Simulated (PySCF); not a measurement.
# The cost of calculations on C3H14OSi3

C3H14OSi3 (SMILES CC[SiH](C)O[SiH2][SiH3]) has 21 atoms, and is taken here as neutral and with spin multiplicity 1. An NMR calculation at the PBE0/pcSseg-1 level (210 basis functions) took 51 s in PySCF, on 1 thread of an Intel Xeon at 2.7 GHz. Every run below took under five minutes.

Neighbour distances include: Si–Si 2.34 Å, Si–O 1.66 to 1.67 Å, Si–C 1.87 to 1.88 Å, C–C 1.53 Å. NMR calculations, run with PySCF 2.14.0 (with in-house routines). Settings: pcSseg-1 (210 functions); density fitting. Each one ran with 1 thread of an Intel Xeon at 2.7 GHz.

| Method | Mean C shielding (ppm) | Mean H shielding (ppm) | HOMO–LUMO gap (eV) | Wall time | Notes |
| --- | --- | --- | --- | --- | --- |
| KT3 | 175.9 | 29.13 | 5.74 | 71 s |  |
| PBE0 | 180.1 | 29.04 | 7.73 | 51 s | continuum solvent, methanol |

No ratio is drawn from the two times, since the runs differ in settings.

Each time is the wall time of a single run on a shared host, where other jobs can slow it. Results belong to these settings; their convergence is not shown here.
